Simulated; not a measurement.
# How long does HSE06 take for MgSi30C32?

The system is a supercell of composition MgSi30C32. A run at the HSE06 level (63 atoms, 1×1×1 shifted k mesh) took 3.8 min, on 7 threads of an Arm Neoverse V2. Every run below took under five minutes.

Cell: 63 atoms, edges of 8.714 Å, angles of 90°, 10.50 Å³ per atom. Single point with forces, populations and analysis of states, computed with an electronic-structure code. Settings: plane waves to 420 eV with PAW; a 1×1×1 shifted k mesh; spin-polarised; symmetry off. HSE06 took 3.8 min on 7 threads of an Arm Neoverse V2. Result: largest force 0.325 eV/Å.

At one k point in this cell, the results of HSE06 may be off.

Starting cell: 63 atoms, edges of 8.714 Å, angles of 90°, 10.50 Å³ per atom. Its atoms' positions may differ from those above. Relaxation of the atoms, computed with an electronic-structure code. Further output: populations. Settings: plane waves to 420 eV with PAW; a 1×1×1 shifted k mesh; no spin polarisation; symmetry off. PBEsol took 48 s on 8 threads of an Intel Xeon Platinum 8259CL (Cascade Lake). Result: gap 0.02 eV.

The HSE06 run was launched with `dft run in.yaml --threads 7 --pin off --max-ram 13300MiB --runs-dir r --events-out ev --progress --plain`.

Each time is the wall time of a single run on a host shared with other jobs, which makes it rough. The times of the program are those of a development build of December 2026. With spin, its times can include a search for a lower state. Gaps lie between the cell's highest filled and lowest empty level on the k mesh. The 1×1×1 mesh is coarse, and a denser one would cost more. Some runs may not have reached the lowest state. Results belong to these settings; their convergence is not shown here.
